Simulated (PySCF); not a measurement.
# C3H8NSSi at 2 levels of theory: results, times and hardware

C3H8NSSi (SMILES C#CCS[SiH2-].N) has 14 atoms, and is taken here with a charge of −1 and with spin multiplicity 1. An NMR calculation at the PBE0/pcSseg-1 level (156 basis functions) finished in 26 s in PySCF, on 1 thread of an Arm Neoverse V1.

Neighbour distances include: Si–S 2.21 Å, C–S 1.83 Å, C–C 1.20 to 1.44 Å, Si–H 1.48 Å. No bond of normal length joins C3H5SSi and NH3, which come within 2.67 Å. NMR calculations with field gradients, computed with PySCF 2.14.0 (with in-house routines). Settings: density fitting. Hardware for each run: 1 thread of an Arm Neoverse V1.

| Method | Basis | Mean C shielding (ppm) | Mean H shielding (ppm) | HOMO–LUMO gap (eV) | Wall time |
| --- | --- | --- | --- | --- | --- |
| CAM-B3LYP | 6-31G* (108 functions) | 134.2 | 30.69 | 7.37 | 24 s |
| PBE0 | pcSseg-1 (156 functions) | 115.6 | 29.59 | 4.76 | 26 s |

No ratio is drawn from the two times, since the runs differ in settings.

Times are wall-clock times, each measured once on a host shared with other jobs, which makes it rough. The results hold for the settings shown, and need not be converged.
